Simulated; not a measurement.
# Timings for B2NClF: HF and r²SCAN

B2NClF (SMILES [N]=BB(F)Cl) has 5 atoms, and is taken here as neutral and with spin multiplicity 2. A run at the r²SCAN-D4/def2-SVP level (74 basis functions) finished in 3.0 s, on 2 threads of an Intel Xeon Platinum 8259CL (Cascade Lake). Every run below took under ten seconds.

Neighbour distances: B–Cl 1.71 Å, B–F 1.32 Å, B–N 1.24 Å, B–B 1.64 Å. Single points, run with an electronic-structure code. Settings: unrestricted. Hardware for each run: 2 threads of an Intel Xeon Platinum 8259CL (Cascade Lake).
- r²SCAN-D4 (def2-SVP, 74 functions; no search from other starts): 3.0 s; energy −664.04834 hartree
- HF (STO-3G, 29 functions): 0.97 s; energy −655.11678 hartree

No ratio is drawn from the two times, since the runs differ in settings.

The r²SCAN-D4/def2-SVP run was launched with `dft run input.yaml --threads 2 --pin off --max-ram 4350MiB --events-out events.jsonl --progress --plain --runs-dir runs`.

Times are wall-clock times, each measured once on a host shared with other jobs, which makes it rough. The times of the program are those of a development build of December 2026. Unless noted, its times include a search for a lower state from other starts. Results belong to these settings; their convergence is not shown here.
